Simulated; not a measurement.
What PBE and CCSDT(Q) cost for CH4As

CH4As has 6 atoms, and is taken here as neutral and with spin multiplicity 4, which need not be its ground state. A run at the CCSDT(Q)/cc-pVDZ level (61 basis functions) needed 2.2 min, on 1 thread of an Arm Neoverse N1. Every run below took under five minutes.

Neighbour distances: C–As 1.97 Å, As–H 1.53 Å, C–H 1.09 Å. Single points, run with an electronic-structure code. Settings: cc-pVDZ (61 functions). Each run used 1 thread of an Arm Neoverse N1.

Method    Energy (hartree)  Correlation energy (hartree)  Dipole (D)  Wall time  Notes
PBE       −2275.71094       –                             –           8.0 s      unrestricted
r²SCAN    −2276.07414       –                             0.92        17 s       unrestricted; also forces
HF        −2274.14867       –                             –           3.9 s      unrestricted
B3LYP     −2276.14916       –                             –           7.5 s      unrestricted
HSE06     −2275.78691       –                             –           7.5 s      unrestricted
r²SCAN0   −2276.06041       –                             –           16 s       unrestricted
B2PLYP    −2275.62971       –                             –           8.5 s      15 frozen orbitals; unrestricted
MP2       −2274.37709       −0.23308                      –           4.7 s      15 frozen orbitals; restricted open-shell
RPA@PBE   −2274.54763       −0.42836                      –           12 s       15 frozen orbitals; unrestricted
CCSD(T)   −2274.42065       −0.27198                      –           6.0 s      15 frozen orbitals; unrestricted
CCSDT(Q)  −2274.42267       −0.27399                      –           2.2 min    15 frozen orbitals; unrestricted

No ratio to PBE is drawn for the higher levels, because of different settings or searches for a lower state. CCSDT(Q) lies 2.02 millihartree below CCSD(T).

The CCSDT(Q) run was launched with:
    dft run in.yaml --threads 1 --pin off --events-out ev --progress --plain --max-ram 2393MiB

Times are wall-clock times, each measured once on a host shared with other jobs, which makes it rough. The times of the program are those of a development build of December 2026. Unless noted, its times include a search for a lower state from other starts. The results hold for the settings shown, and need not be converged.
